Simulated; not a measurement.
C8H16Si: results and run times by method

C8H16Si has 25 atoms, and is taken here with a charge of −1 and with spin multiplicity 2. A run at the PBE-QIDH/def2-TZVP level (381 basis functions) needed 54 s, on 4 threads of an Arm Neoverse V2, building on an earlier run. Every run below took under a minute.

Neighbour distances: Si–C 1.88 to 1.91 Å, C–C 1.34 to 1.49 Å, C–H 1.09 to 1.11 Å. Single points, run with an electronic-structure code. Settings: def2-TZVP (381 functions); unrestricted; no search from other starts. Hardware for each run: 4 threads of an Arm Neoverse V2.

Method    Energy (hartree)  Wall time  Notes
PBE-D4    −603.47474        17 s       started from an earlier run
PBE0-D4   −603.54088        52 s
PBE-QIDH  −603.35722        54 s       13 frozen orbitals; started from an earlier run

No ratio to PBE-D4 is drawn for PBE0-D4 or PBE-QIDH, because of different settings or a start from an earlier run. The highest filled level lies above zero in at least one run, where the extra charge is then held only by the finite basis.

The PBE-QIDH run was launched with:
    dft run in.yaml --threads 4 --pin off --events-out ev --progress --plain --max-ram 6963MiB

Each time is the wall time of a single run on a host shared with other jobs, which makes it rough. The program was a development build of December 2026, and later builds may differ in speed. Results belong to these settings; their convergence is not shown here.
